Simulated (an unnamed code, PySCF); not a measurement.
# The cost of calculations on C5H4BrFO

C5H4BrFO (SMILES FCc1coc(Br)c1) has 12 atoms, and is taken here as neutral and with spin multiplicity 1. An NMR calculation at the PBE0/pcSseg-1 level (180 basis functions) finished in PySCF, on 1 thread of an Arm Neoverse V1.

Neighbour distances include: C–Br 1.86 Å, C–F 1.37 Å, C–O 1.34 to 1.35 Å, C–C 1.36 to 1.49 Å. Single points, computed with the unnamed code. Each run used 4 threads of an Arm Neoverse V1.
- r²SCAN-D4 (def2-SVP, 150 functions; no search from other starts): 2.5 s; energy −2941.33530 hartree
- HF (STO-3G, 57 functions): 0.28 s; energy −2905.87156 hartree

No cost ratio is given, since the runs differ in settings.

Neighbour distances include: C–Br 1.86 Å, C–F 1.37 Å, C–O 1.34 to 1.35 Å, C–C 1.36 to 1.49 Å. NMR calculation, computed with PySCF 2.14.0 (with in-house routines). Settings: pcSseg-1 (180 functions); density fitting; PBE0. Result: mean C shielding 62.5 ppm, mean H shielding 25.27 ppm, HOMO–LUMO gap 6.61 eV.

The r²SCAN-D4/def2-SVP run was launched with `dft run input.yaml --threads 4 --pin off --max-ram 7830MiB --events-out events.jsonl --progress --plain --runs-dir runs`.

Each time is the wall time of a single run on a shared host, where other jobs can slow it. The unnamed code was a development build of December 2026, and later builds may differ in speed. Unless noted, its times include a search for a lower state from other starts. Results belong to these settings; their convergence is not shown here.
